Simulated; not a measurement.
# What PBE and PBE0 cost for WH2O4

WH2O4 has 7 atoms, and is taken here with a charge of −1 and with spin multiplicity 2. A run at the PBE0-D4/def2-TZVPD level (221 basis functions) took 10 s, on 4 threads of an Arm Neoverse V1, building on an earlier run. Every run below took under a minute.

Neighbour distances: W–O 1.73 to 1.90 Å, O–H 0.97 Å. Single points, run with an electronic-structure code. Settings: def2-TZVPD (221 functions); unrestricted; no search from other starts; core potential; started from an earlier run. Each run used 4 threads of an Arm Neoverse V1.

| Method | Energy (hartree) | Wall time |
| --- | --- | --- |
| PBE-D4 | −369.30819 | 6.0 s |
| r²SCAN-D4 | −369.44967 | 13 s |
| PBE0-D4 | −369.21053 | 10 s |

No ratio to PBE-D4 is drawn for r²SCAN-D4 or PBE0-D4, because of a start from an earlier run. The highest filled level lies above zero in at least one run, where the extra charge is then held only by the finite basis.

The PBE0-D4 run was launched with `dft run in.yaml --threads 4 --pin off --events-out ev --progress --plain --max-ram 3916MiB`.

Times are wall-clock times, each measured once on a shared host, where other jobs can slow it. The program was a development build of December 2026, and later builds may differ in speed. The results hold for the settings shown, and need not be converged.
